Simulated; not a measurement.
# C5H6GeN2 at 2 levels of theory: results, times and hardware

C5H6GeN2 (SMILES C#Cn1ccn[c]1[GeH3]) has 14 atoms, and is taken here as neutral and with spin multiplicity 1. A run at the r²SCAN-D4/def2-SVP level (160 basis functions) finished in 8.1 s, on 2 threads of an Intel Xeon at 2.5 GHz (Skylake/Cascade Lake). Every run below took under ten seconds.

Neighbour distances include: Ge–C 1.93 Å, C–N 1.31 to 1.37 Å, C–C 1.20 to 1.36 Å, Ge–H 1.48 to 1.49 Å. Single points, run with an electronic-structure code. Each run used 2 threads of an Intel Xeon at 2.5 GHz (Skylake/Cascade Lake).

| Method | Basis | Energy (hartree) | HOMO–LUMO gap (eV) | Wall time | Notes |
| --- | --- | --- | --- | --- | --- |
| r²SCAN-D4 | def2-SVP (160 functions) | −2379.88119 | 4.76 | 8.1 s | no search from other starts |
| HF | STO-3G (59 functions) | −2349.65485 | – | 2.4 s |  |

No cost ratio is given, since the runs differ in settings.

The r²SCAN-D4/def2-SVP run was launched with `dft run input.yaml --threads 2 --pin off --max-ram 5220MiB --events-out events.jsonl --progress --plain --runs-dir runs`.

Each time is the wall time of a single run on a host shared with other jobs, which makes it rough. The program was a development build of December 2026, and later builds may differ in speed. Unless noted, its times include a search for a lower state from other starts. The results hold for the settings shown, and need not be converged.
